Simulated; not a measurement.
# Timings for As2: PBE, CCSDTQ and more

As2 has 2 atoms, and is taken here as neutral and with spin multiplicity 5, which need not be its ground state. A run at the CCSDTQ/cc-pVDZ level (54 basis functions) finished in 18 s, on one NVIDIA H100 GPU and 2 threads of an AMD EPYC 7R13 (Zen 3).

Neighbour distances: As–As 2.28 Å. Single points, computed with an electronic-structure code. Settings: unrestricted.

| Method | Basis | Energy (hartree) | Correlation energy (hartree) | Wall time | Hardware | Notes |
| --- | --- | --- | --- | --- | --- | --- |
| BLYP | cc-pVTZ (86 functions) | −4471.82207 | – | 5.5 s | 1 thread, Arm Neoverse V2 |  |
| PBE | cc-pVTZ (86 functions) | −4471.05227 | – | 5.5 s | 1 thread, Arm Neoverse V2 |  |
| r²SCAN | cc-pVTZ (86 functions) | −4471.70880 | – | 17 s | 1 thread, Arm Neoverse V2 | also forces |
| HF | cc-pVTZ (86 functions) | −4468.45263 | – | 2.8 s | 1 thread, Arm Neoverse V2 |  |
| B3LYP | cc-pVTZ (86 functions) | −4471.80607 | – | 3.7 s | 1 thread, Arm Neoverse V2 |  |
| r²SCAN0 | cc-pVTZ (86 functions) | −4471.68989 | – | 7.5 s | 1 thread, Arm Neoverse V2 |  |
| ωB97M-V | cc-pVTZ (86 functions) | −4471.48253 | – | 18 s | 1 thread, Arm Neoverse V2 | also forces |
| B2PLYP | cc-pVTZ (86 functions) | −4470.90258 | – | 4.9 s | 1 thread, Arm Neoverse V2 | 28 frozen orbitals |
| MP2 | cc-pVDZ (54 functions) | −4468.46434 | −0.15709 | 1.2 s | 1 thread, Arm Neoverse V2 | 18 frozen orbitals |
| RPA@PBE | cc-pVTZ (86 functions) | −4468.75458 | −0.33569 | 11 s | 1 thread, Arm Neoverse V2 | 28 frozen orbitals |
| CCSD(T) | cc-pVTZ (86 functions) | −4468.65687 | −0.20424 | 14 s | 1 thread, Arm Neoverse V2 | 28 frozen orbitals; also forces |
| CCSDT | 6-31G (58 functions) | −4467.72558 | −0.06278 | 27 s | 1 thread, Arm Neoverse V2 | 28 frozen orbitals; also forces |
| CCSDT(Q) | cc-pVTZ (86 functions) | −4468.65865 | −0.20602 | 67 s | 1 thread, Arm Neoverse V2 | 28 frozen orbitals |
| CCSDTQ | cc-pVDZ (54 functions) | −4468.46576 | −0.15851 | 18 s | 1 × NVIDIA H100 + 2 threads, AMD EPYC 7R13 (Zen 3) | 28 frozen orbitals |

No ratio to PBE/cc-pVTZ is drawn for the higher levels, because of different hardware or settings or searches for a lower state. CCSDT(Q)/cc-pVTZ lies 1.78 millihartree below CCSD(T)/cc-pVTZ.

The CCSDTQ/cc-pVDZ run was launched with `dft run in.yaml --threads 2 --pin off --events-out ev --progress --plain --max-ram 23808MiB --backend cuda --devices 0, --max-vram 18GiB`.

Times are wall-clock times, each measured once on a host shared with other jobs, which makes it rough. Other jobs may have used the GPU too. The program was a development build of December 2026, and later builds may differ in speed. Unless noted, its times include a search for a lower state from other starts. Results belong to these settings; their convergence is not shown here.
